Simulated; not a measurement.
C2HCl2F2 at 2 levels of theory: results, times and hardware

C2HCl2F2 (SMILES F[CH]C(F)(Cl)Cl) has 7 atoms, and is taken here as neutral and with spin multiplicity 2. A run at the r²SCAN-D4/def2-SVP level (97 basis functions) finished in 1.1 s, on 2 threads of an AMD EPYC 9R45 (Zen 5). Every run below took under ten seconds.

Neighbour distances: C–Cl 1.82 to 1.83 Å, C–F 1.33 to 1.34 Å, C–C 1.45 Å, C–H 1.07 Å. Single points, computed with an electronic-structure code. Settings: unrestricted. Hardware for each run: 2 threads of an AMD EPYC 9R45 (Zen 5).

Method     Basis                    Energy (hartree)  Wall time  Notes
r²SCAN-D4  def2-SVP (97 functions)  −1196.13344       1.1 s      no search from other starts
HF         STO-3G (39 functions)    −1180.55801       0.14 s

No ratio is drawn from the two times, since the runs differ in settings.

The r²SCAN-D4/def2-SVP run was launched with:
    dft run input.yaml --threads 2 --pin off --max-ram 4350MiB --events-out events.jsonl --progress --plain --runs-dir runs

Times are wall-clock times, each measured once on a host shared with other jobs, which makes it rough. The program was a development build of December 2026, and later builds may differ in speed. Unless noted, its times include a search for a lower state from other starts. Results belong to these settings; their convergence is not shown here.
